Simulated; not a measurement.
# Timings for BaS3: PBEsol and r²SCAN

The system is a crystal of composition BaS3. A relaxation of cell and atoms at the r²SCAN+rVV10 level (8 atoms, 4×4×6 k mesh) finished in 82 s, on 4 threads of an Arm Neoverse V1. Every run below took under five minutes.

Starting cell: 8 atoms, space group Cmme, edges of 7.508, 7.508 and 4.069 Å, angles of 90°, 90° and 110.6°, 26.84 Å³ per atom. Relaxation of cell and atoms, computed with an electronic-structure code. Further output: fields on a grid. Settings: plane waves to 500 eV with PAW; a 4×4×6 k mesh; no spin polarisation. r²SCAN+rVV10 took 82 s on 4 threads of an Arm Neoverse V1. Result: relaxed volume 27.60 Å³/atom, gap 0.48 eV.

Starting cell: 8 atoms, space group C2/m, edges of 6.159, 6.159 and 6.509 Å, angles of 98.8°, 98.8° and 120°, 25.47 Å³ per atom. Relaxation of cell and atoms, run with an electronic-structure code. Settings: plane waves to 420 eV with PAW; a 4×4×4 k mesh; no spin polarisation. PBEsol took 2.2 min on 4 threads of an Arm Neoverse V1. Result: relaxed volume 26.84 Å³/atom, gap 0.12 eV.

The r²SCAN+rVV10 run was launched with `dft run input.yaml --threads 4 --pin off --max-ram 4608MiB --backend cpu --events-out ev --progress --plain --runs-dir out`.

Each time is the wall time of a single run on a shared host, where other jobs can slow it. The times of the program are those of a development build of December 2026. Gaps are read on the k mesh, which can miss the band edges. Results belong to these settings; their convergence is not shown here.
